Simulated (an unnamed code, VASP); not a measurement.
# Si17N23O at 2 levels of theory: results, times and hardware

The system is a supercell of composition Si17N23O with a charge of −1 per cell. A run at the HSE06 level (41 atoms, 1×1×1 shifted k mesh) finished in 12 s in the unnamed code, on one NVIDIA GB200 GPU and 8 threads of an Arm Neoverse V2.

Cell: 41 atoms, edges of 7.625, 7.625 and 8.731 Å, angles of 90°, 90° and 120°, 10.72 Å³ per atom. Single point with forces, populations and analysis of states, computed with the unnamed code. Settings: plane waves to 420 eV with PAW; a 1×1×1 shifted k mesh; spin-polarised; symmetry off. HSE06 took 12 s on one NVIDIA GB200 GPU and 8 threads of an Arm Neoverse V2. Result: gap 0.94 eV, largest force 1.047 eV/Å, net moment 2.00 μB.

The forces show that the atoms are well away from equilibrium.

Cell: 41 atoms, edges of 7.625, 7.625 and 8.731 Å, angles of 90°, 90° and 120°, 10.72 Å³ per atom. Its atoms' positions may differ from those above. Single point with forces and stress, computed with VASP 6.6.1. Settings: plane waves to 520 eV with PAW (N, O, Si); a 1×1×1 shifted k mesh; no spin polarisation; symmetry off; PBEsol. Result: largest force 0.253 eV/Å.

The HSE06 run was launched with `dft run in.yaml --threads 8 --pin off --max-ram 118750MiB --runs-dir r --events-out ev --progress --plain --backend cuda --devices 0, --max-vram 170GiB`.

Each time is the wall time of a single run on a shared host, where other jobs can slow it. Other jobs may have used the GPU too. The unnamed code was a development build of December 2026, and later builds may differ in speed. With spin, its times can include a search for a lower state. Gaps lie between the cell's highest filled and lowest empty level on the k mesh. The 1×1×1 mesh is coarse, and a denser one would cost more. The results hold for the settings shown, and need not be converged.
